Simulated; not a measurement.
# C2H6BFSi: results and run times by method

C2H6BFSi (SMILES BC(=C)[SiH2]F) has 11 atoms, and is taken here as neutral and with spin multiplicity 1. A geometry optimisation at the r²SCANh/cc-pVDZ level (104 basis functions) finished in 33 s, on 2 threads of an Intel Xeon 6975P-C (Granite Rapids). Every run below took under a minute.

Neighbour distances at the start include: Si–F 1.75 Å, Si–C 1.85 Å, C–C 1.34 Å, B–C 1.51 Å. Geometry optimisation, run with an electronic-structure code. Settings: cc-pVDZ (104 functions). r²SCANh took 33 s on 2 threads of an Intel Xeon 6975P-C (Granite Rapids). Result: energy −493.86837 hartree, dipole 2.52 D.

Neighbour distances at the start include: Si–F 1.64 Å, Si–C 1.88 Å, C–C 1.36 Å, B–C 1.55 Å. Geometry optimisation, computed with an electronic-structure code. Settings: def2-SVP (104 functions). r²SCAN-D4 took 36 s on 1 thread of an Intel Xeon 6975P-C (Granite Rapids). Result: energy −493.62903 hartree, dipole 2.41 D.

The r²SCANh/cc-pVDZ run was launched with `dft run input.yaml --threads 2 --pin off --max-ram 3072MiB --backend cpu --events-out ev --progress --plain --runs-dir out`.

Times are wall-clock times, each measured once on a host shared with other jobs, which makes it rough. The program was a development build of December 2026, and later builds may differ in speed. Unless noted, its times include a search for a lower state from other starts. Results belong to these settings; their convergence is not shown here.
